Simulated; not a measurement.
# The cost of calculations on LuYO

The system is a crystal of composition LuYO. A run at the r²SCAN level (6 atoms, 6×8×6 k mesh) needed 64 s, on 1 thread of an Intel Xeon at 2.7 GHz. Every run below took under ten minutes.

Starting cell: 6 atoms, space group Pmma, edges of 5.301, 3.759 and 6.564 Å, angles of 90°, 21.80 Å³ per atom. Relaxation of cell and atoms, run with an electronic-structure code. Settings: plane waves to 420 eV with PAW; a 6×8×6 k mesh; no spin polarisation. PBE took 6.4 min on 1 thread of an Intel Xeon at 2.7 GHz. Result: relaxed volume 21.83 Å³/atom, no gap.

Another cell: 6 atoms, space group Pmma, edges of 5.350, 3.737 and 6.551 Å, angles of 90°, 21.83 Å³ per atom. Single point with forces and stress, run with an electronic-structure code. Settings: plane waves to 500 eV with PAW; a 6×8×6 k mesh; no spin polarisation. r²SCAN took 64 s on 1 thread of an Intel Xeon at 2.7 GHz. Result: no gap, pressure −1.1 GPa, largest force 0.182 eV/Å.

The r²SCAN run was launched with `dft run input.yaml --threads 1 --pin off --max-ram 2560MiB --backend cpu --events-out ev --progress --plain --runs-dir out`.

Each time is the wall time of a single run on a shared host, where other jobs can slow it. The times of the program are those of a development build of December 2026. Results belong to these settings; their convergence is not shown here.
